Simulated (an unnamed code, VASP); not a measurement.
# The cost of calculations on Rb16O

The system is a supercell of composition Rb16O. A relaxation of the atoms at the r²SCAN level (17 atoms, 1×1×1 k mesh) took 81 s in the unnamed code, on 4 threads of an Intel Xeon 6975P-C (Granite Rapids).

Starting cell: 17 atoms, edges of 11.180 Å, angles of 90°, 82.20 Å³ per atom. Relaxation of the atoms, run with the unnamed code. Settings: plane waves to 500 eV with PAW; a 1×1×1 k mesh; no spin polarisation. r²SCAN took 81 s on 4 threads of an Intel Xeon 6975P-C (Granite Rapids). Result: gap 0.66 eV.

Cell: 17 atoms, edges of 11.180 Å, angles of 90°, 82.20 Å³ per atom. Its atoms' positions may differ from those above. Single point with forces and stress, run with VASP 6.6.1. Settings: plane waves to 520 eV with PAW (O, Rb_sv); a 2×2×2 k mesh; no spin polarisation; PBEsol. Result: no gap, pressure −0.1 GPa, largest force 0.020 eV/Å.

The r²SCAN run was launched with `dft run input.yaml --threads 4 --pin off --max-ram 10240MiB --backend cpu --events-out ev --progress --plain --runs-dir out`.

Each time is the wall time of a single run on a shared host, where other jobs can slow it. The times of the unnamed code are those of a development build of December 2026. Gaps lie between the cell's highest filled and lowest empty level on the k mesh. Results belong to these settings; their convergence is not shown here.
